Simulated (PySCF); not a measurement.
# The cost of calculations on C2H14OSi6

C2H14OSi6 (SMILES C=CO[SiH]1[SiH2][SiH2][SiH2][SiH2][SiH2]1) has 23 atoms, and is taken here as neutral and with spin multiplicity 1. An NMR calculation at the PBE0/6-31G* level (178 basis functions) needed 40 s in PySCF, on 1 thread of an Arm Neoverse V2. Every run below took under a minute.

Neighbour distances include: Si–Si 2.32 to 2.34 Å, Si–O 1.66 Å, C–O 1.34 Å, C–C 1.32 Å. NMR calculation, computed with PySCF 2.14.0 (with in-house routines). Settings: 6-31G* (178 functions); density fitting. PBE0 took 40 s on 1 thread of an Arm Neoverse V2. Result: mean C shielding 81.5 ppm, mean H shielding 28.17 ppm, HOMO–LUMO gap 5.72 eV.

Another geometry was used too. Neighbour distances include: Si–Si 2.35 to 2.37 Å, Si–O 1.64 Å, C–O 1.36 Å, C–C 1.32 Å. Single point, computed with PySCF 2.14.0 (with in-house routines). Settings: 6-31G* (178 functions); density fitting. revPBE took 43 s on 1 thread of an Arm Neoverse V2. Result: energy −1896.27449 hartree, HOMO–LUMO gap 3.74 eV, dipole 0.83 D.

Times are wall-clock times, each measured once on a host shared with other jobs, which makes it rough. Results belong to these settings; their convergence is not shown here.
